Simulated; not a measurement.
# Timings for Ta2P: PBE and r²SCAN

The system is a crystal of composition Ta2P. A relaxation of cell and atoms at the r²SCAN level (6 atoms, 4×4×4 k mesh) took 2.6 min, on 1 thread of an Arm Neoverse V1. Every run below took under five minutes.

Starting cell: 6 atoms, space group Fd-3m, edges of 5.777 Å, angles of 60°, 22.72 Å³ per atom. Relaxations of cell and atoms, run with an electronic-structure code. Settings: a 4×4×4 k mesh; no spin polarisation. Hardware for each run: 1 thread of an Arm Neoverse V1.
- PBE (plane waves to 420 eV with PAW): 55 s; relaxed volume 49.59 Å³/atom, no gap
- r²SCAN (plane waves to 500 eV with PAW): 2.6 min; relaxed volume 48.41 Å³/atom, no gap

No cost ratio is given, since the runs differ in settings.

The r²SCAN run was launched with `dft run input.yaml --threads 1 --pin off --max-ram 3072MiB --backend cpu --events-out ev --progress --plain --runs-dir out`.

Times are wall-clock times, each measured once on a host shared with other jobs, which makes it rough. The times of the program are those of a development build of December 2026. Results belong to these settings; their convergence is not shown here.
